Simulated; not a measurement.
# What PBE and CCSD(T) cost for PN

PN has 2 atoms, and is taken here with a charge of +1 and with spin multiplicity 6, which need not be its ground state. A run at the CCSD(T)/def2-QZVPP level (127 basis functions) needed 3.2 s, on 4 threads of an Arm Neoverse V2.

Neighbour distances: P–N 1.79 Å. Single points, computed with an electronic-structure code. Settings: def2-QZVPP (127 functions); unrestricted.

| Method | Energy (hartree) | Correlation energy (hartree) | Wall time | Hardware | Notes |
| --- | --- | --- | --- | --- | --- |
| BLYP | −395.50270 | – | 1.5 s | 1 thread, Arm Neoverse V2 |  |
| PBE | −395.28435 | – | 1.6 s | 1 thread, Arm Neoverse V2 |  |
| B97M-V | −395.40533 | – | 6.0 s | 1 thread, Arm Neoverse V2 |  |
| r²SCAN | −395.45865 | – | 3.9 s | 1 thread, Arm Neoverse V2 |  |
| HF | −394.73957 | – | 1.4 s | 1 thread, Arm Neoverse V2 |  |
| B3LYP | −395.52235 | – | 2.0 s | 1 thread, Arm Neoverse V2 |  |
| PBE0 | −395.31856 | – | 2.0 s | 1 thread, Arm Neoverse V2 |  |
| ωB97M-V | −395.47060 | – | 6.0 s | 1 thread, Arm Neoverse V2 |  |
| B2PLYP | −395.35218 | – | 3.1 s | 1 thread, Arm Neoverse V2 | 6 frozen orbitals |
| CCSD(T) | −394.97029 | −0.23072 | 3.2 s | 4 threads, Arm Neoverse V2 | 6 frozen orbitals |

No ratio to PBE is drawn for the higher levels, because of different hardware or searches for a lower state.

The CCSD(T) run was launched with `dft run in.yaml --threads 4 --pin off --events-out ev --progress --plain --max-ram 9574MiB`.

Each time is the wall time of a single run on a shared host, where other jobs can slow it. The program was a development build of December 2026, and later builds may differ in speed. Unless noted, its times include a search for a lower state from other starts. The results hold for the settings shown, and need not be converged.
